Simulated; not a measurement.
# Ni2TeO2 at 2 levels of theory: results, times and hardware

The system is a crystal of composition Ni2TeO2. A run at the r²SCAN level (5 atoms, 12×12×12 k mesh) finished in 43 s, on 1 thread of an Intel Xeon 6975P-C (Granite Rapids). Every run below took under five minutes.

Cell: 5 atoms, space group Immm, edges of 6.087 Å, angles of 146.7°, 145.9° and 48.4°, 13.83 Å³ per atom. Single points with forces and stress, computed with an electronic-structure code. Settings: a 12×12×12 k mesh; no spin polarisation. Each one ran with 1 thread of an Intel Xeon 6975P-C (Granite Rapids).

| Method | Basis | Gap (eV) | Pressure (GPa) | Largest force (eV/Å) | Wall time | Notes |
| --- | --- | --- | --- | --- | --- | --- |
| PBE | PAW, 420 eV | none | 0.0 | 0.003 | 78 s | also bands on a path, DOS, Bader charges and populations |
| r²SCAN | PAW, 500 eV | none | −4.7 | 0.342 | 43 s |  |

No cost ratio is given, since the runs differ in settings.

The r²SCAN run was launched with `dft run input.yaml --threads 1 --pin off --max-ram 2560MiB --backend cpu --events-out ev --progress --plain --runs-dir out`.

Times are wall-clock times, each measured once on a shared host, where other jobs can slow it. The program was a development build of December 2026, and later builds may differ in speed. Results belong to these settings; their convergence is not shown here.
